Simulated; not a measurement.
# How long does CCSD(T) take for CH3ClSi2?

CH3ClSi2 (SMILES [Si]=C[SiH2]Cl) has 7 atoms, and is taken here as neutral and with spin multiplicity 1. A run at the CCSD(T)/def2-TZVP level (160 basis functions) took 22 s, on 2 threads of an Arm Neoverse V2. Every run below took under a minute.

Neighbour distances: Si–Cl 2.11 Å, Si–C 1.73 to 1.86 Å, Si–H 1.50 Å, C–H 1.10 Å. Single points, computed with an electronic-structure code. Each one ran with 2 threads of an Arm Neoverse V2.
- PBE0 (def2-TZVPD, 196 functions; also forces): 6.0 s; energy −1078.67700 hartree, HOMO–LUMO gap 4.26 eV, dipole 2.55 D
- CCSD(T) (def2-TZVP, 160 functions; 16 frozen orbitals): 22 s; energy −1077.64111 hartree, correlation energy −0.63152 hartree

No cost ratio is given, since the runs differ in settings.

Another geometry was used too. Neighbour distances: Si–Cl 2.06 Å, Si–C 1.77 to 1.86 Å, Si–H 1.46 to 1.47 Å, C–H 1.09 Å. Single point, computed with an electronic-structure code. Settings: def2-SVP (83 functions); no search from other starts. r²SCAN-D4 took 1.4 s on 2 threads of an Arm Neoverse V2. Result: energy −1078.60546 hartree.

The CCSD(T)/def2-TZVP run was launched with `dft run input.yaml --threads 2 --pin off --max-ram 4350MiB --events-out events.jsonl --progress --plain --runs-dir runs`.

Times are wall-clock times, each measured once on a host shared with other jobs, which makes it rough. The times of the program are those of a development build of December 2026. Unless noted, its times include a search for a lower state from other starts. Results belong to these settings; their convergence is not shown here.
